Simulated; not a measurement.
# What r²SCAN and CCSD(T) cost for C4H2ClFO2

C4H2ClFO2 (SMILES O=C1OC(F)C=C1Cl) has 10 atoms, and is taken here as neutral and with spin multiplicity 1. A run at the CCSD(T)/def2-SVP level (126 basis functions) finished in 39 s, on 2 threads of an AMD EPYC 7R43 (Zen 3). Every run below took under a minute.

Neighbour distances include: C–Cl 1.71 Å, C–F 1.36 Å, C–O 1.19 to 1.41 Å, C–C 1.34 to 1.51 Å. Single points, run with an electronic-structure code. Each run used 2 threads of an AMD EPYC 7R43 (Zen 3).
- MP2 (def2-TZVPP, 287 functions; 12 frozen orbitals): 15 s; energy −862.96777 hartree, correlation energy −1.50537 hartree
- CCSD(T) (def2-SVP, 126 functions; 12 frozen orbitals): 39 s; energy −862.07687 hartree, correlation energy −1.25673 hartree

No ratio is drawn from the two times, since the runs differ in settings.

Another geometry was used too. Neighbour distances include: C–Cl 1.69 Å, C–F 1.37 Å, C–O 1.19 to 1.39 Å, C–C 1.33 to 1.50 Å. Single point, computed with an electronic-structure code. Settings: def2-SVP (126 functions); no search from other starts. r²SCAN-D4 took 3.3 s on 2 threads of an AMD EPYC 7R43 (Zen 3). Result: energy −863.42691 hartree.

The CCSD(T)/def2-SVP run was launched with `dft run input.yaml --threads 2 --pin off --max-ram 4350MiB --events-out events.jsonl --progress --plain --runs-dir runs`.

Each time is the wall time of a single run on a shared host, where other jobs can slow it. The times of the program are those of a development build of December 2026. Unless noted, its times include a search for a lower state from other starts. Results belong to these settings; their convergence is not shown here.
